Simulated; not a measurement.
# What r²SCAN and CCSD(T) cost for GeSiH4BrF

GeSiH4BrF (SMILES F[SiH]([GeH3])Br) has 8 atoms, and is taken here as neutral and with spin multiplicity 1. A run at the CCSD(T)/def2-SVP level (116 basis functions) took 19 s, on 2 threads of an Intel Xeon Platinum 8375C (Ice Lake). Every run below took under a minute.

Neighbour distances include: Si–Br 2.24 Å, Ge–Si 2.39 Å, Si–F 1.64 Å, Ge–H 1.55 Å. Single points, run with an electronic-structure code. Each run used 2 threads of an Intel Xeon Platinum 8375C (Ice Lake).

| Method | Basis | Energy (hartree) | Correlation energy (hartree) | Wall time | Notes |
| --- | --- | --- | --- | --- | --- |
| MP2 | def2-TZVPP (225 functions) | −5039.55904 | −0.90637 | 9.3 s | 24 frozen orbitals |
| CCSD(T) | def2-SVP (116 functions) | −5038.62168 | −0.78808 | 19 s | 24 frozen orbitals |

No ratio is drawn from the two times, since the runs differ in settings.

Another geometry was used too. Neighbour distances include: Si–Br 2.20 Å, Ge–Si 2.32 Å, Si–F 1.60 Å, Ge–H 1.49 Å. Single point, computed with an electronic-structure code. Settings: def2-SVP (116 functions); no search from other starts. r²SCAN-D4 took 2.1 s on 2 threads of an Intel Xeon Platinum 8375C (Ice Lake). Result: energy −5042.17078 hartree, HOMO–LUMO gap 6.23 eV.

The CCSD(T)/def2-SVP run was launched with `dft run input.yaml --threads 2 --pin off --max-ram 5220MiB --events-out events.jsonl --progress --plain --runs-dir runs`.

Times are wall-clock times, each measured once on a shared host, where other jobs can slow it. The program was a development build of December 2026, and later builds may differ in speed. Unless noted, its times include a search for a lower state from other starts. The results hold for the settings shown, and need not be converged.
